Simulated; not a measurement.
# What PBE and PBE0 cost for CrP3H9Br3

CrP3H9Br3 has 16 atoms, and is taken here with a charge of −1 and with spin multiplicity 5, which need not be its ground state. A run at the PBE0-D4/def2-TZVP level (354 basis functions) needed 1.7 min, on 4 threads of an Intel Xeon Platinum 8259CL (Cascade Lake). Every run below took under five minutes.

Neighbour distances: Cr–Br 2.44 Å, Cr–P 2.43 Å, P–H 1.41 to 1.42 Å. Single points, run with an electronic-structure code. Settings: def2-TZVP (354 functions); unrestricted; no search from other starts. Each run used 4 threads of an Intel Xeon Platinum 8259CL (Cascade Lake).
- PBE-D4 (started from an earlier run): 40 s; energy −9794.81399 hartree
- r²SCAN-D4 (started from an earlier run): 89 s; energy −9796.53664 hartree
- PBE0-D4: 1.7 min; energy −9795.19340 hartree

No ratio to PBE-D4 is drawn for r²SCAN-D4 or PBE0-D4, because of different settings or a start from an earlier run. The highest filled level lies above zero in at least one run, where the extra charge is then held only by the finite basis.

The PBE0-D4 run was launched with `dft run in.yaml --threads 4 --pin off --events-out ev --progress --plain --max-ram 9574MiB`.

Times are wall-clock times, each measured once on a host shared with other jobs, which makes it rough. The program was a development build of December 2026, and later builds may differ in speed. Results belong to these settings; their convergence is not shown here.
